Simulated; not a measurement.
# What PBE and PBE0 cost for Hf3N3

Hf3N3 has 6 atoms, and is taken here with a charge of −1 and with spin multiplicity 1. A run at the PBE0-D4/def2-TZVPD level (240 basis functions) finished in 11 s, on 4 threads of an Arm Neoverse V1.

Neighbour distances: Hf–Hf 2.78 to 2.92 Å, Hf–N 1.91 to 2.19 Å, N–N 1.39 Å. Single points, run with an electronic-structure code. Settings: def2-TZVPD (240 functions); no search from other starts; core potential. Each one ran with 4 threads of an Arm Neoverse V1.

| Method | Energy (hartree) | HOMO–LUMO gap (eV) | Wall time | Notes |
| --- | --- | --- | --- | --- |
| PBE-D4 | −308.30816 | 0.12 | 5.5 s | started from an earlier run |
| r²SCAN-D4 | −308.36882 | 0.25 | 13 s | started from an earlier run |
| PBE0-D4 | −308.16208 | 1.15 | 11 s |  |

No ratio to PBE-D4 is drawn for r²SCAN-D4 or PBE0-D4, because of different settings or a start from an earlier run. The highest filled level lies above zero in at least one run, where the extra charge is then held only by the finite basis.

The PBE0-D4 run was launched with `dft run in.yaml --threads 4 --pin off --events-out ev --progress --plain --max-ram 8704MiB`.

Times are wall-clock times, each measured once on a host shared with other jobs, which makes it rough. The times of the program are those of a development build of December 2026. The results hold for the settings shown, and need not be converged.
